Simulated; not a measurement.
# How long does HSE06 take for Al31GeAs32?

The system is a supercell of composition Al31GeAs32 with a charge of +1 per cell. A run at the HSE06 level (64 atoms, 1×1×1 shifted k mesh) took 36 s, on one NVIDIA GB300 GPU and 8 threads of an Arm Neoverse V2.

Cell: 64 atoms, edges of 11.348 Å, angles of 90°, 22.83 Å³ per atom. Single points with forces, populations and analysis of states, run with an electronic-structure code. Settings: plane waves to 420 eV with PAW; a 1×1×1 shifted k mesh; no spin polarisation; symmetry off.
- LDA: 6.8 s on one NVIDIA H100 GPU and 2 threads of an AMD EPYC 7R13 (Zen 3); gap 1.57 eV, largest force 0.026 eV/Å
- PBE: 5.6 s on one NVIDIA H100 GPU and 2 threads of an AMD EPYC 7R13 (Zen 3); gap 1.67 eV, largest force 0.096 eV/Å
- HSE06: 36 s on one NVIDIA GB300 GPU and 8 threads of an Arm Neoverse V2; gap 2.41 eV, largest force 0.063 eV/Å
- PBE0: 70 s on one NVIDIA H100 GPU and 2 threads of an AMD EPYC 7R13 (Zen 3); gap 3.10 eV, largest force 0.074 eV/Å

No ratio to PBE is drawn for HSE06 or PBE0, because of different hardware or a GPU on a shared host. From PBE to HSE06 the gap goes from 1.67 to 2.41 eV.

The HSE06 run was launched with `dft run in.yaml --threads 8 --pin off --max-ram 118750MiB --runs-dir r --events-out ev --progress --plain --backend cuda --devices 0,`.

Each time is the wall time of a single run on a shared host, where other jobs can slow it. Other jobs may have used the GPU too. The program was a development build of December 2026, and later builds may differ in speed. Gaps lie between the cell's highest filled and lowest empty level on the k mesh. The results hold for the settings shown, and need not be converged.
